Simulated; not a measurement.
# CH5KN at 6 levels of theory: results, times and hardware

CH5KN (SMILES CN.[K+]) has 8 atoms, and is taken here with a charge of +1 and with spin multiplicity 1. A run at the CCSD(T)/def2-TZVPPD level (195 basis functions) took 20 s, on 2 threads of an AMD EPYC 9R45 (Zen 5).

Neighbour distances: C–N 1.47 Å, N–H 1.02 Å, C–H 1.09 Å. No bond of normal length joins K and CH5N, which come within 3.45 Å. Single points, run with an electronic-structure code. Settings: def2-TZVPPD (195 functions). Hardware for each run: 2 threads of an AMD EPYC 9R45 (Zen 5).
- PBE-D4: 1.2 s; energy −695.32627 hartree
- r²SCAN-D4: 2.0 s; energy −695.57640 hartree
- B3LYP-D4: 1.6 s; energy −695.69825 hartree
- PBE0-D4: 1.4 s; energy −695.38810 hartree, HOMO–LUMO gap 6.15 eV
- ωB97M-V: 5.5 s; energy −695.59095 hartree
- CCSD(T) (7 frozen orbitals): 20 s; energy −694.89751 hartree, correlation energy −0.61068 hartree

With matching settings and hardware, r²SCAN-D4 took about 1.7 times as long as PBE-D4, ωB97M-V about 4.6 times and CCSD(T) about 17 times.

The CCSD(T) run was launched with `dft run in.yaml --threads 2 --pin off --events-out ev --progress --plain --max-ram 5222MiB`.

Times are wall-clock times, each measured once on a host shared with other jobs, which makes it rough. The program was a development build of December 2026, and later builds may differ in speed. Unless noted, its times include a search for a lower state from other starts. Results belong to these settings; their convergence is not shown here.
